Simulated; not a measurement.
# CH4AlFOSn: results and run times by method

CH4AlFOSn has 9 atoms, and is taken here as neutral and with spin multiplicity 1. A run at the CCSD(T)/def2-SVP level (106 basis functions) finished in 8.1 s, on 2 threads of an Intel Xeon 6975P-C (Granite Rapids).

Neighbour distances include: Sn–O 2.00 Å, Sn–C 2.20 Å, Al–F 1.67 Å, Al–O 1.68 Å. Single points, computed with an electronic-structure code. Settings: core potential. Each one ran with 2 threads of an Intel Xeon 6975P-C (Granite Rapids).
- PBE0 (def2-TZVPD, 252 functions; also forces): 6.0 s; energy −672.22710 hartree, HOMO–LUMO gap 4.10 eV, dipole 2.78 D
- MP2 (def2-TZVPP, 241 functions; 12 frozen orbitals): 4.2 s; energy −671.07964 hartree, correlation energy −1.05249 hartree
- CCSD(T) (def2-SVP, 106 functions; 12 frozen orbitals): 8.1 s; energy −670.38486 hartree, correlation energy −0.72323 hartree

No ratio to PBE0/def2-TZVPD is drawn for MP2/def2-TZVPP or CCSD(T)/def2-SVP, since the runs differ in settings.

Another geometry was used too. Neighbour distances include: Sn–O 2.06 Å, Sn–C 2.26 Å, Al–F 1.65 Å, Al–O 1.65 Å. Single point, computed with an electronic-structure code. Settings: def2-SVP (106 functions); no search from other starts; core potential. r²SCAN-D4 took 1.0 s on 2 threads of an Intel Xeon 6975P-C (Granite Rapids). Result: energy −672.14432 hartree, HOMO–LUMO gap 2.54 eV.

The CCSD(T)/def2-SVP run was launched with `dft run input.yaml --threads 2 --pin off --max-ram 4350MiB --events-out events.jsonl --progress --plain --runs-dir runs`.

Each time is the wall time of a single run on a host shared with other jobs, which makes it rough. The program was a development build of December 2026, and later builds may differ in speed. Unless noted, its times include a search for a lower state from other starts. The results hold for the settings shown, and need not be converged.
